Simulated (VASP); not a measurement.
# What LDA and r²SCAN cost for Bi2S2ClF

The system is a crystal of composition Bi2S2ClF. A run at the r²SCAN level (6 atoms, 4×4×4 k mesh) finished in 4.0 min in VASP, with 1 MPI rank on an AMD EPYC 9R45 (Zen 5).

Cell: 6 atoms, space group P4mm, edges of 5.428, 5.553 and 5.428 Å, angles of 90°, 27.27 Å³ per atom. Single points with forces and stress, computed with VASP 6.6.1. Settings: plane waves to 520 eV with PAW (Bi_d, Cl, F, S); a 4×4×4 k mesh; no spin polarisation. Each run used 1 MPI rank on an AMD EPYC 9R45 (Zen 5).

| Method | Gap (eV) | Pressure (GPa) | Largest force (eV/Å) | Wall time |
| --- | --- | --- | --- | --- |
| LDA | 1.02 | −2.4 | 0.094 | 56 s |
| r²SCAN | 1.43 | 0.0 | 0.173 | 4.0 min |

No ratio is drawn from the two times, because of possibly different loads on the hosts. From LDA to r²SCAN the gap goes from 1.02 to 1.43 eV. The time of r²SCAN includes a first step with PBE, which took 53 s.

Each step of the r²SCAN run was launched with `mpirun -np 1 vasp_std > vasp.out`.

Times are wall-clock times, each measured once on a shared host, where other jobs can slow it. Gaps are read on the k mesh, which can miss the band edges. Results belong to these settings; their convergence is not shown here.
